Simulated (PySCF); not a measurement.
C4H12OTa at 4 levels of theory: results, times and hardware

C4H12OTa has 18 atoms, and is taken here with a charge of −1 and with spin multiplicity 1. A run at the CAM-B3LYP level (162 basis functions) finished in 38 s in PySCF, on 4 threads of an Intel Xeon at 2.5 GHz (Skylake/Cascade Lake), building on an earlier run. Every run below took under a minute.

Neighbour distances: Ta–O 1.77 Å, Ta–C 2.27 Å, C–H 1.12 Å. Single points with forces, computed with PySCF 2.14.0. Settings: Ta def2-SVP with ECP60, O def2-SVP, C def2-SVP, H def2-SVP (162 functions); density fitting; started from an earlier run. Each one ran with 4 threads of an Intel Xeon at 2.5 GHz (Skylake/Cascade Lake).

Method     Energy (hartree)  HOMO–LUMO gap (eV)  Wall time
PBE        −291.52318        3.12                29 s
TPSS       −291.86702        3.34                52 s
r²SCAN     −291.69469        3.64                52 s
CAM-B3LYP  −291.62259        7.92                38 s

No ratio to PBE is drawn for TPSS, r²SCAN or CAM-B3LYP, because of a start from an earlier run.

The CAM-B3LYP run was launched with:
    OMP_NUM_THREADS=4 python run.py

Times are wall-clock times, each measured once on a host shared with other jobs, which makes it rough. Results belong to these settings; their convergence is not shown here.
